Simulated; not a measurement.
# NiS2: results and run times by method

The system is a crystal of composition NiS2. A run at the HSE06 level (3 atoms, 6×6×4 k mesh) took 29 s, on 2 threads of an Arm Neoverse V1. Every run below took under a minute.

Cell: 3 atoms, space group P-3m1, edges of 3.347, 3.347 and 4.845 Å, angles of 90°, 90° and 120°, 15.66 Å³ per atom. Single points with forces and stress, run with an electronic-structure code. Settings: a 6×6×4 k mesh; no spin polarisation.

| Method | Basis | Gap (eV) | Pressure (GPa) | Largest force (eV/Å) | Wall time | Hardware | Notes |
| --- | --- | --- | --- | --- | --- | --- | --- |
| PBE | PAW, 420 eV | none | 3.1 | 0.137 | 0.56 s | 4 threads, Arm Neoverse V1 |  |
| r²SCAN | PAW, 500 eV | none | 1.3 | 0.005 | 1.5 s | 4 threads, Arm Neoverse V1 |  |
| HSE06 | PAW, 420 eV | none | −0.3 | 0.256 | 29 s | 2 threads, Arm Neoverse V1 | also fields on a grid |

No ratio to PBE is drawn for r²SCAN or HSE06, since the runs differ in hardware or settings.

Starting cell: 3 atoms, space group P-3m1, edges of 3.569, 3.569 and 6.097 Å, angles of 90°, 90° and 120°, 22.42 Å³ per atom. Relaxation of cell and atoms, run with an electronic-structure code. Further output: populations. Settings: plane waves to 500 eV with PAW; a 6×6×4 k mesh; spin-polarised. r²SCAN took 55 s on 1 thread of an Intel Xeon 6975P-C (Granite Rapids). Result: relaxed volume 18.58 Å³/atom, gap 0.53 eV.

The HSE06 run was launched with `dft run input.yaml --threads 2 --pin off --max-ram 2211MiB --backend cpu --events-out ev --progress --plain --runs-dir out`.

Each time is the wall time of a single run on a shared host, where other jobs can slow it. The times of the program are those of a development build of December 2026. With spin, its times can include a search for a lower state. Gaps are read on the k mesh, which can miss the band edges. Some runs may not have reached the lowest state. The results hold for the settings shown, and need not be converged.
